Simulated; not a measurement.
# CH8B2Si2: results and run times by method

CH8B2Si2 has 13 atoms, and is taken here as neutral and with spin multiplicity 1. A geometry optimisation at the B3LYP-D4/6-31G level (69 basis functions) finished in 89 s, on 1 thread of an Arm Neoverse V1.

Neighbour distances at the start include: Si–Si 2.69 Å, Si–C 1.83 to 1.84 Å, B–Si 1.98 to 2.03 Å, B–C 1.53 Å. Geometry optimisations, run with an electronic-structure code.

| Method | Basis | Energy (hartree) | Dipole (D) | Wall time | Hardware |
| --- | --- | --- | --- | --- | --- |
| PBE-D4 | def2-SVP (118 functions) | −670.86502 | 0.67 | 44 s | 4 threads, Arm Neoverse V1 |
| B3LYP-D4 | 6-31G (69 functions) | −671.48338 | 1.11 | 89 s | 1 thread, Arm Neoverse V1 |

No ratio is drawn from the two times, since the runs differ in hardware and settings.

The B3LYP-D4/6-31G run was launched with `dft run input.yaml --threads 1 --pin off --max-ram 2048MiB --backend cpu --events-out ev --progress --plain --runs-dir out`.

Times are wall-clock times, each measured once on a shared host, where other jobs can slow it. The times of the program are those of a development build of December 2026. Unless noted, its times include a search for a lower state from other starts. Results belong to these settings; their convergence is not shown here.
